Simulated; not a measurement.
# C2H6BFS: results and run times by method

C2H6BFS (SMILES CSB(C)F) has 11 atoms, and is taken here as neutral and with spin multiplicity 3, which need not be its ground state. A run at the B2PLYP/6-31G* level (86 basis functions) needed 5.5 s, on 4 threads of an Intel Xeon Platinum 8488C (Sapphire Rapids).

Neighbour distances include: C–S 1.81 Å, B–S 1.80 Å, B–F 1.34 Å, B–C 1.56 Å. Single points with forces, computed with an electronic-structure code. Settings: 6-31G* (86 functions). Each run used 4 threads of an Intel Xeon Platinum 8488C (Sapphire Rapids).
- revPBE0 (restricted open-shell; no search from other starts): 2.4 s; energy −602.41625 hartree, dipole 5.26 D
- B2PLYP (9 frozen orbitals; unrestricted; scalar-relativistic): 5.5 s; energy −603.28500 hartree

No ratio is drawn from the two times, since the runs differ in settings.

The B2PLYP run was launched with `dft run in.yaml --threads 4 --pin off --events-out ev --progress --plain --max-ram 10444MiB`.

Each time is the wall time of a single run on a shared host, where other jobs can slow it. The program was a development build of December 2026, and later builds may differ in speed. Unless noted, its times include a search for a lower state from other starts. Results belong to these settings; their convergence is not shown here.
